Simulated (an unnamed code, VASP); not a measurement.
# W12S23 at 2 levels of theory: results, times and hardware

The system is a supercell of composition W12S23 with a charge of −1 per cell. A relaxation of the atoms at the r²SCAN level (35 atoms, 2×2×2 shifted k mesh) finished in 6.1 min in the unnamed code, on 8 threads of an AMD EPYC 7R43 (Zen 3).

Starting cell: 35 atoms, edges of 6.363, 8.418 and 13.067 Å, angles of 90°, 90° and 100.9°, 19.64 Å³ per atom. Relaxation of the atoms, run with the unnamed code. Further output: populations and fields on a grid. Settings: plane waves to 500 eV with PAW; a 2×2×2 shifted k mesh; spin-polarised. r²SCAN took 6.1 min on 8 threads of an AMD EPYC 7R43 (Zen 3). Result: gap 0.02 eV, net moment 1.00 μB.

Another structure of this composition: 35 atoms, edges of 6.254, 8.273 and 12.163 Å, angles of 90°, 90° and 100.9°, 17.65 Å³ per atom. Single point with forces, stress and populations, computed with VASP 6.6.1. Settings: plane waves to 400 eV with PAW (S, W_sv); a 2×2×2 shifted k mesh; spin-polarised; LDA with 1 MPI rank on an AMD EPYC (Zen 5). Result: no gap, largest force 0.060 eV/Å.

The r²SCAN run was launched with `dft run input.yaml --threads 8 --pin off --max-ram 20480MiB --backend cpu --events-out ev --progress --plain --runs-dir out`.

Each time is the wall time of a single run on a shared host, where other jobs can slow it. The times of the unnamed code are those of a development build of December 2026. With spin, its times can include a search for a lower state. Gaps lie between the cell's highest filled and lowest empty level on the k mesh. The 2×2×2 mesh is coarse, and a denser one would cost more. Some runs may not have reached the lowest state. Results belong to these settings; their convergence is not shown here.
